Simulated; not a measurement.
# The cost of calculations on InNH4S2

InNH4S2 (SMILES N[S][InH][SH]) has 8 atoms, and is taken here as neutral and with spin multiplicity 1. A run at the CCSD(T)/def2-SVP level (96 basis functions) needed 2.5 s, on 2 threads of an AMD EPYC 9B45 (Zen 5).

Neighbour distances include: In–S 2.41 Å, N–S 1.75 Å, In–H 1.71 Å, S–H 1.35 Å. Single points, computed with an electronic-structure code. Settings: core potential. Each one ran with 2 threads of an AMD EPYC 9B45 (Zen 5).

| Method | Basis | Energy (hartree) | Correlation energy (hartree) | Wall time | Notes |
| --- | --- | --- | --- | --- | --- |
| MP2 | def2-TZVPP (221 functions) | −1041.98951 | −0.85210 | 2.0 s | 15 frozen orbitals |
| CCSD(T) | def2-SVP (96 functions) | −1041.36522 | −0.58393 | 2.5 s | 15 frozen orbitals |

No ratio is drawn from the two times, since the runs differ in settings.

Another geometry was used too. Neighbour distances include: In–S 2.44 Å, N–S 1.74 Å, In–H 1.74 Å, S–H 1.33 Å. Single point, computed with an electronic-structure code. Settings: def2-SVP (96 functions); no search from other starts; core potential. r²SCAN-D4 took 0.70 s on 2 threads of an AMD EPYC 9B45 (Zen 5). Result: energy −1043.39565 hartree, HOMO–LUMO gap 4.07 eV.

The CCSD(T)/def2-SVP run was launched with `dft run input.yaml --threads 2 --pin off --max-ram 5220MiB --events-out events.jsonl --progress --plain --runs-dir runs`.

Each time is the wall time of a single run on a shared host, where other jobs can slow it. The program was a development build of December 2026, and later builds may differ in speed. Unless noted, its times include a search for a lower state from other starts. The results hold for the settings shown, and need not be converged.
